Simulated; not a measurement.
# Rh2ZnGa: results and run times by method

The system is a crystal of composition Rh2ZnGa. A relaxation of cell and atoms at the r²SCAN level (4 atoms, 14×14×14 k mesh) finished in 58 s, on 1 thread of an Intel Xeon 6975P-C (Granite Rapids).

Starting cell: 4 atoms, space group Fm-3m, edges of 4.272 Å, angles of 60°, 13.78 Å³ per atom. Relaxation of cell and atoms, computed with an electronic-structure code. Settings: plane waves to 500 eV with PAW; a 14×14×14 k mesh; no spin polarisation. r²SCAN took 58 s on 1 thread of an Intel Xeon 6975P-C (Granite Rapids). Result: relaxed volume 13.34 Å³/atom, no gap.

Starting cell: 4 atoms, space group Fm-3m, edges of 4.231 Å, angles of 60°, 13.39 Å³ per atom. Relaxation of cell and atoms, run with an electronic-structure code. Settings: plane waves to 420 eV with PAW; a 6×6×6 k mesh; no spin polarisation. PBE took 4.3 s on 1 thread of an Intel Xeon 6975P-C (Granite Rapids). Result: relaxed volume 13.78 Å³/atom, no gap.

The r²SCAN run was launched with `dft run input.yaml --threads 1 --pin off --max-ram 2560MiB --backend cpu --events-out ev --progress --plain --runs-dir out`.

Times are wall-clock times, each measured once on a shared host, where other jobs can slow it. The program was a development build of December 2026, and later builds may differ in speed. Results belong to these settings; their convergence is not shown here.
